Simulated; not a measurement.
# What PBE and HSE06 cost for BeZn3Se4

The system is a crystal of composition BeZn3Se4. A run at the HSE06 level (8 atoms, 6×6×4 k mesh) needed 37 min, on 4 threads of an Intel Xeon at 2.5 GHz (Skylake/Cascade Lake).

Starting cell: 8 atoms, space group Cm, edges of 3.918, 6.786 and 6.786 Å, angles of 99.6°, 90° and 106.8°, 21.26 Å³ per atom. Relaxations of cell and atoms, computed with an electronic-structure code. Settings: a 6×6×4 k mesh; no spin polarisation. Each run used 4 threads of an Intel Xeon 6975P-C (Granite Rapids).

| Method | Basis | Relaxed volume (Å³/atom) | Gap (eV) | Wall time |
| --- | --- | --- | --- | --- |
| PBE | PAW, 420 eV | 21.86 | 1.65 | 26 s |
| PBEsol | PAW, 420 eV | 20.89 | 1.74 | 33 s |
| r²SCAN | PAW, 500 eV | 21.28 | 2.37 | 58 s |

No ratio to PBE is drawn for r²SCAN, since the runs differ in settings.

Another cell: 8 atoms, space group Cm, edges of 3.889, 6.741 and 6.755 Å, angles of 99.4°, 90° and 106.8°, 20.89 Å³ per atom. Single points with forces, stress and bands on a path, computed with an electronic-structure code. Settings: plane waves to 420 eV with PAW; no spin polarisation.

| Method | k mesh | Gap (eV) | Pressure (GPa) | Largest force (eV/Å) | Wall time | Hardware |
| --- | --- | --- | --- | --- | --- | --- |
| PBEsol | 8×8×4 | 1.74 | 0.0 | 0.001 | 19 s | 4 threads, Intel Xeon 6975P-C (Granite Rapids) |
| HSE06 | 6×6×4 | 2.98 | 2.1 | 0.135 | 37 min | 4 threads, Intel Xeon at 2.5 GHz (Skylake/Cascade Lake) |

No ratio is drawn from the two times, since the runs differ in hardware and settings.

The HSE06 run was launched with `dft run input.yaml --threads 4 --pin off --max-ram 10240MiB --backend cpu --events-out ev --progress --plain --runs-dir out`.

Each time is the wall time of a single run on a shared host, where other jobs can slow it. The program was a development build of December 2026, and later builds may differ in speed. Gaps are read on the k mesh, which can miss the band edges. Results belong to these settings; their convergence is not shown here.
